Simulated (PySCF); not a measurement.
# How long does PBE0 take for C4H12Cl2Si2?

C4H12Cl2Si2 (SMILES C[Si](C)(C)[Si](C)(Cl)Cl) has 20 atoms, and is taken here as neutral and with spin multiplicity 1. An NMR calculation at the PBE0/pcSseg-1 level (224 basis functions) took 43 s in PySCF, on 1 thread of an Arm Neoverse V2.

Neighbour distances: Si–Cl 2.09 Å, Si–Si 2.34 Å, Si–C 1.86 to 1.88 Å, C–H 1.10 Å. NMR calculations, computed with PySCF 2.14.0 (with in-house routines). Settings: pcSseg-1 (224 functions); density fitting. Each run used 1 thread of an Arm Neoverse V2.
- PBE0 (continuum solvent, methanol): 43 s; mean C shielding 186.0 ppm, mean H shielding 30.85 ppm, HOMO–LUMO gap 7.71 eV
- ωB97X-D (continuum solvent, chloroform; also field gradients): 61 s; mean C shielding 186.1 ppm, mean H shielding 31.01 ppm, HOMO–LUMO gap 11.23 eV

No ratio is drawn from the two times, since the runs differ in settings.

Each time is the wall time of a single run on a host shared with other jobs, which makes it rough. Results belong to these settings; their convergence is not shown here.
